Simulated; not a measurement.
What PBE and PBE0 cost for C3H9F3GaP

C3H9F3GaP has 17 atoms, and is taken here with a charge of +1 and with spin multiplicity 2. A run at the PBE0-D4/def2-TZVP level (325 basis functions) finished in 87 s, on 4 threads of an Intel Xeon at 2.5 GHz. Every run below took under five minutes.

Neighbour distances: Ga–C 1.99 to 2.00 Å, P–F 1.61 to 1.65 Å, C–H 1.11 Å. No bond of normal length joins C3H9Ga and PF3, which come within 2.53 Å. Single points, computed with an electronic-structure code. Settings: def2-TZVP (325 functions); unrestricted; no search from other starts. Each one ran with 4 threads of an Intel Xeon at 2.5 GHz.

Method   Energy (hartree)  Wall time  Notes
PBE-D4   −2684.55799       21 s       started from an earlier run
PBE0-D4  −2684.62993       87 s

No ratio is drawn from the two times, since the runs differ in settings.

The PBE0-D4 run was launched with:
    dft run in.yaml --threads 4 --pin off --events-out ev --progress --plain --max-ram 4787MiB

Each time is the wall time of a single run on a shared host, where other jobs can slow it. The program was a development build of December 2026, and later builds may differ in speed. Results belong to these settings; their convergence is not shown here.
